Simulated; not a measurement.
# Timings for C4H8Si: LDA, CCSD(T) and more

C4H8Si (SMILES C=C1CC1[SiH3]) has 13 atoms, and is taken here as neutral and with spin multiplicity 1. A run at the CCSD(T)/def2-TZVPP level (278 basis functions) finished in 96 s, on 4 threads of an Intel Xeon Platinum 8488C (Sapphire Rapids). Every run below took under five minutes.

Neighbour distances: Si–C 1.86 Å, C–C 1.32 to 1.54 Å, Si–H 1.49 Å, C–H 1.08 to 1.09 Å. Single points, computed with an electronic-structure code. Hardware for each run: 4 threads of an Intel Xeon Platinum 8488C (Sapphire Rapids).

| Method | Basis | Energy (hartree) | Correlation energy (hartree) | HOMO–LUMO gap (eV) | Dipole (D) | Wall time | Notes |
| --- | --- | --- | --- | --- | --- | --- | --- |
| LDA | def2-TZVPP (278 functions) | −444.07418 | – | 5.24 | – | 1.1 s |  |
| BLYP-D4 | def2-TZVPP (278 functions) | −446.65741 | – | 5.26 | – | 1.9 s |  |
| B97M-V | def2-TZVPP (278 functions) | −446.65816 | – | 5.75 | – | 5.5 s |  |
| r²SCAN-D4 | def2-TZVPP (278 functions) | −446.60050 | – | 5.73 | 0.78 | 3.5 s | also forces |
| BHLYP-D4 | def2-TZVPP (278 functions) | −446.63441 | – | 9.41 | – | 2.8 s |  |
| HSE06-D4 | def2-TZVPP (278 functions) | −446.39772 | – | 6.59 | – | 2.7 s |  |
| PBE0-D4 | def2-TZVPP (278 functions) | −446.41484 | – | 7.37 | – | 2.5 s |  |
| PBE-QIDH | def2-TZVPP (278 functions) | −446.29514 | – | – | – | 4.7 s | 9 frozen orbitals |
| MP2 | def2-QZVPP (538 functions) | −445.90254 | −0.83036 | – | – | 20 s | 9 frozen orbitals |
| RPA@PBE | def2-TZVPP (278 functions) | −446.33498 | −1.33181 | – | – | 4.2 s | 9 frozen orbitals |
| CCSD(T) | def2-TZVPP (278 functions) | −445.92376 | −0.86744 | – | – | 96 s | 9 frozen orbitals |

With matching settings and hardware, PBE-QIDH/def2-TZVPP took about 4.1 times as long as LDA/def2-TZVPP, RPA@PBE/def2-TZVPP about 3.7 times and CCSD(T)/def2-TZVPP about 83 times. No ratio to LDA/def2-TZVPP is drawn for r²SCAN-D4/def2-TZVPP or MP2/def2-QZVPP, since the runs differ in settings.

Each time is the wall time of a single run on a host shared with other jobs, which makes it rough. The program was a development build of December 2026, and later builds may differ in speed. Unless noted, its times include a search for a lower state from other starts. Results belong to these settings; their convergence is not shown here.
